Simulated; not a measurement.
# C3H9MnN6 at 8 levels of theory: results, times and hardware

C3H9MnN6 has 19 atoms, and is taken here with a charge of +1 and with spin multiplicity 4, which need not be its ground state. A run at the RPA@PBE/def2-SVP level (202 basis functions) took 8.0 s, on 4 threads of an Intel Xeon 6975P-C (Granite Rapids), building on an earlier run. Every run below took under a minute.

Neighbour distances: Mn–N 2.14 Å, Mn–C 1.91 Å, C–N 1.18 Å, N–H 1.03 Å. Single points, run with an electronic-structure code. Settings: unrestricted; no search from other starts; started from an earlier run. Each one ran with 4 threads of an Intel Xeon 6975P-C (Granite Rapids).

| Method | Basis | Energy (hartree) | Correlation energy (hartree) | Wall time | Notes |
| --- | --- | --- | --- | --- | --- |
| PBE-D4 | def2-SVP (202 functions) | −1597.79985 | – | 3.9 s |  |
| r²SCAN-D4 | def2-TZVP (378 functions) | −1598.94811 | – | 14 s |  |
| HF | 6-31G (126 functions) | −1594.74462 | – | 2.6 s |  |
| B3LYP-D4 | 6-31G (126 functions) | −1598.81890 | – | 3.6 s |  |
| PBE0-D4 | def2-SVP (202 functions) | −1597.77914 | – | 5.5 s |  |
| B2PLYP | def2-TZVP (378 functions) | −1598.63721 | – | 27 s | 14 frozen orbitals |
| MP2 | def2-SVP (202 functions) | −1596.21051 | −1.67875 | 7.0 s | 14 frozen orbitals |
| RPA@PBE | def2-SVP (202 functions) | −1597.11965 | −2.81022 | 8.0 s | 14 frozen orbitals |

No ratio to PBE-D4/def2-SVP is drawn for the higher levels, because of different settings or a start from an earlier run. ⟨S²⟩ of the unrestricted determinant reaches 5.59, against 3.75 for a pure spin state.

The RPA@PBE/def2-SVP run was launched with `dft run in.yaml --threads 4 --pin off --events-out ev --progress --plain --max-ram 9574MiB`.

Each time is the wall time of a single run on a host shared with other jobs, which makes it rough. The times of the program are those of a development build of December 2026. Results belong to these settings; their convergence is not shown here.
